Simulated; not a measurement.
# Mg32NS31: results and run times by method

The system is a supercell of composition Mg32NS31 with a charge of +1 per cell. A relaxation of the atoms at the HSE06 level (64 atoms, 1×1×1 shifted k mesh) took 36 s, on one NVIDIA GB200 GPU and 8 threads of an Arm Neoverse V2.

Starting cell: 64 atoms, edges of 10.364 Å, angles of 90°, 17.39 Å³ per atom. Relaxation of the atoms, run with an electronic-structure code. Further output: populations and analysis of states. Settings: plane waves to 420 eV with PAW; a 1×1×1 shifted k mesh; spin-polarised; symmetry off. HSE06 took 36 s on one NVIDIA GB200 GPU and 8 threads of an Arm Neoverse V2. Result: gap 0.60 eV, net moment 2.00 μB.

At one k point in this cell, the results of HSE06 may be off.

Starting cell: 64 atoms, edges of 10.364 Å, angles of 90°, 17.39 Å³ per atom. Its atoms' positions may differ from those above. Relaxation of the atoms, run with an electronic-structure code. Further output: populations. Settings: plane waves to 420 eV with PAW; a 1×1×1 shifted k mesh; spin-polarised; symmetry off. PBEsol took 14 s on one NVIDIA GB300 GPU and 8 threads of an Arm Neoverse V2. Result: gap 0.11 eV, net moment 1.99 μB.

The HSE06 run was launched with `dft run in.yaml --threads 8 --pin off --max-ram 118750MiB --runs-dir r --events-out ev --progress --plain --backend cuda --devices 0, --max-vram 170GiB`.

Each time is the wall time of a single run on a host shared with other jobs, which makes it rough. Other jobs may have used the GPU too. The times of the program are those of a development build of December 2026. With spin, its times can include a search for a lower state. Gaps lie between the cell's highest filled and lowest empty level on the k mesh. Results belong to these settings; their convergence is not shown here.
